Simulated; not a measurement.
# CuSe5: results and run times by method

CuSe5 has 6 atoms, and is taken here with a charge of −1 and with spin multiplicity 3, which need not be its ground state. A run at the PBE0-D4/def2-SVP level (191 basis functions) took 31 s, on 4 threads of an Arm Neoverse V2. Every run below took under a minute.

Neighbour distances: Se–Se 2.37 to 2.38 Å, Cu–Se 2.27 Å. Single points, computed with an electronic-structure code. Settings: def2-SVP (191 functions); unrestricted; no search from other starts. Each one ran with 4 threads of an Arm Neoverse V2.
- PBE-D4 (started from an earlier run): 10 s; energy −13644.75828 hartree
- r²SCAN-D4 (started from an earlier run): 52 s; energy −13646.74937 hartree
- PBE0-D4: 31 s; energy −13645.11427 hartree

No ratio to PBE-D4 is drawn for r²SCAN-D4 or PBE0-D4, because of different settings or a start from an earlier run. The highest filled level lies above zero in at least one run, where the extra charge is then held only by the finite basis.

The PBE0-D4 run was launched with `dft run in.yaml --threads 4 --pin off --events-out ev --progress --plain --max-ram 4787MiB`.

Times are wall-clock times, each measured once on a host shared with other jobs, which makes it rough. The program was a development build of December 2026, and later builds may differ in speed. The results hold for the settings shown, and need not be converged.
